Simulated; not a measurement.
# The cost of calculations on CuGe8O16

The system is a supercell of composition CuGe8O16. A run at the HSE06 level (25 atoms, 1×1×1 shifted k mesh) finished in 37 s, on one NVIDIA H100 GPU and 2 threads of an AMD EPYC 7R13 (Zen 3). Every run below took under a minute.

Cell: 25 atoms, edges of 6.345, 6.345 and 5.810 Å, angles of 90°, 9.36 Å³ per atom. Single points with forces, run with an electronic-structure code. Settings: spin-polarised; total moment held. Each run used one NVIDIA H100 GPU and 2 threads of an AMD EPYC 7R13 (Zen 3).

| Method | Basis | k mesh | Gap (eV) | Largest force (eV/Å) | Net moment (μB) | Wall time |
| --- | --- | --- | --- | --- | --- | --- |
| LDA | PAW, 420 eV | 1×1×1 shifted | 0.09 | 0.440 | 1.00 | 12 s |
| PBE | PAW, 420 eV | 2×2×2 shifted | 0.09 | 0.081 | 1.00 | 16 s |
| r²SCAN | PAW, 500 eV | 1×1×1 shifted | 0.23 | 0.348 | 1.00 | 14 s |
| HSE06 | PAW, 420 eV | 1×1×1 shifted | 0.84 | 0.401 | 1.00 | 37 s |

No ratio to PBE is drawn for r²SCAN or HSE06, since the runs differ in settings. The gap is 0.75 eV wider with HSE06 than with LDA. At one k point in this cell, the results of HSE06 may be off.

Times are wall-clock times, each measured once on a host shared with other jobs, which makes it rough. Other jobs may have used the GPU too. The program was a development build of December 2026, and later builds may differ in speed. With spin, its times can include a search for a lower state. Gaps lie between the cell's highest filled and lowest empty level on the k mesh. The 1×1×1 mesh is coarse, and a denser one would cost more. Results belong to these settings; their convergence is not shown here.
